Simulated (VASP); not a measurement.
# What PBE and r²SCAN cost for Hf2N

The system is a crystal of composition Hf2N. A relaxation of cell and atoms at the r²SCAN level (3 atoms, 8×8×8 k mesh) needed 46 min in VASP, with 1 MPI rank on an AMD EPYC 7R13 (Zen 3).

Starting cell: 3 atoms, space group I4/mmm, edges of 4.704 Å, angles of 138.6°, 138.6° and 59.9°, 15.00 Å³ per atom. Relaxations of cell and atoms, run with VASP 6.6.1. Settings: plane waves to 600 eV with PAW (Hf_pv, N); an 8×8×8 k mesh; no spin polarisation.

| Method | Relaxed volume (Å³/atom) | Gap (eV) | Wall time | Hardware |
| --- | --- | --- | --- | --- |
| PBE | 14.88 | none | 10 min | 1 MPI rank, Intel Xeon Platinum 8259CL (Cascade Lake) |
| r²SCAN | 14.57 | none | 46 min | 1 MPI rank, AMD EPYC 7R13 (Zen 3) |

No ratio is drawn from the two times, since the runs differ in hardware. The cell relaxes to 14.57 Å³ per atom with r²SCAN, against 14.88 with PBE. The time of r²SCAN includes a first step with PBE, which took 51 s.

Each step of the r²SCAN run was launched with `mpirun -np 1 vasp_std > vasp.out`.

Each time is the wall time of a single run on a host shared with other jobs, which makes it rough. The results hold for the settings shown, and need not be converged.
